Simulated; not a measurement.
# C2HAlB: results and run times by method

C2HAlB (SMILES B1=[C]2[Al-2]=[C]12.[H+]) has 5 atoms, and is taken here with a charge of −1 and with spin multiplicity 1. A run at the r²SCAN-D4/def2-SVPD level (92 basis functions) needed 1.2 s, on 1 thread of an Intel Xeon 6975P-C (Granite Rapids). Every run below took under ten seconds.

Neighbour distances: Al–C 2.02 Å, C–C 1.58 Å, B–C 1.46 Å. No bond of normal length joins C2AlB and H, which come within 2.03 Å. Single points, run with an electronic-structure code. Hardware for each run: 1 thread of an Intel Xeon 6975P-C (Granite Rapids).
- r²SCAN-D4 (def2-SVPD, 92 functions; no search from other starts): 1.2 s; energy −343.63693 hartree
- HF (STO-3G, 25 functions): 0.10 s; energy −338.17064 hartree

No ratio is drawn from the two times, since the runs differ in settings.

The r²SCAN-D4/def2-SVPD run was launched with `dft run input.yaml --threads 1 --pin off --max-ram 2610MiB --events-out events.jsonl --progress --plain --runs-dir runs`.

Each time is the wall time of a single run on a host shared with other jobs, which makes it rough. The times of the program are those of a development build of December 2026. Unless noted, its times include a search for a lower state from other starts. Results belong to these settings; their convergence is not shown here.
